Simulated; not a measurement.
What PBE and r²SCAN cost for Hf5Ge3

The system is a crystal of composition Hf5Ge3. A run at the r²SCAN level (16 atoms, 6×6×6 k mesh) finished in 1.7 min, on 1 thread of an AMD EPYC 9R45 (Zen 5). Every run below took under ten minutes.

Cell: 16 atoms, space group I4/mcm, edges of 7.983 Å, angles of 96.7°, 96.7° and 140.2°, 19.14 Å³ per atom. Single points with forces and stress, computed with an electronic-structure code. Settings: a 6×6×6 k mesh; no spin polarisation. Each one ran with 1 thread of an AMD EPYC 9R45 (Zen 5).

Method  Basis        Gap (eV)  Pressure (GPa)  Largest force (eV/Å)  Wall time  Notes
PBE     PAW, 420 eV  none      0.0             0.001                 7.4 min    also bands on a path, DOS and populations
r²SCAN  PAW, 500 eV  none      −2.2            0.040                 1.7 min

No ratio is drawn from the two times, since the runs differ in settings.

The r²SCAN run was launched with:
    dft run input.yaml --threads 1 --pin off --max-ram 2560MiB --backend cpu --events-out ev --progress --plain --runs-dir out

Times are wall-clock times, each measured once on a host shared with other jobs, which makes it rough. The times of the program are those of a development build of December 2026. Results belong to these settings; their convergence is not shown here.
